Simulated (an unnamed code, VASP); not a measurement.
# CuAlCl4: results and run times by method

The system is a crystal of composition CuAlCl4. A relaxation of cell and atoms at the r²SCAN+rVV10 level (6 atoms, 6×6×4 k mesh) finished in 31 min in VASP, with 1 MPI rank on an Intel Xeon.

Starting cell: 6 atoms, space group P4/mmm, edges of 4.290, 4.290 and 6.142 Å, angles of 90°, 18.84 Å³ per atom. Relaxation of cell and atoms, run with VASP 6.6.1. Settings: plane waves to 660 eV with PAW (Al, Cl, Cu); a 6×6×4 k mesh; no spin polarisation. r²SCAN+rVV10 took 31 min with 1 MPI rank on an Intel Xeon. Result: relaxed volume 19.05 Å³/atom, no gap.

The time of r²SCAN+rVV10 includes a first relaxation with PBE, which took 5.5 min.

Starting cell: 6 atoms, space group P4/mmm, edges of 4.678, 4.678 and 6.733 Å, angles of 90°, 24.56 Å³ per atom. Relaxation of cell and atoms, run with the unnamed code. Settings: plane waves to 420 eV with PAW; a 4×4×4 k mesh; no spin polarisation; PBEsol. Result: relaxed volume 18.84 Å³/atom, no gap.

Each step of the r²SCAN+rVV10 run was launched with `mpirun -np 1 vasp_std > vasp.out`.

Each time is the wall time of a single run on a host shared with other jobs, which makes it rough. The results hold for the settings shown, and need not be converged.
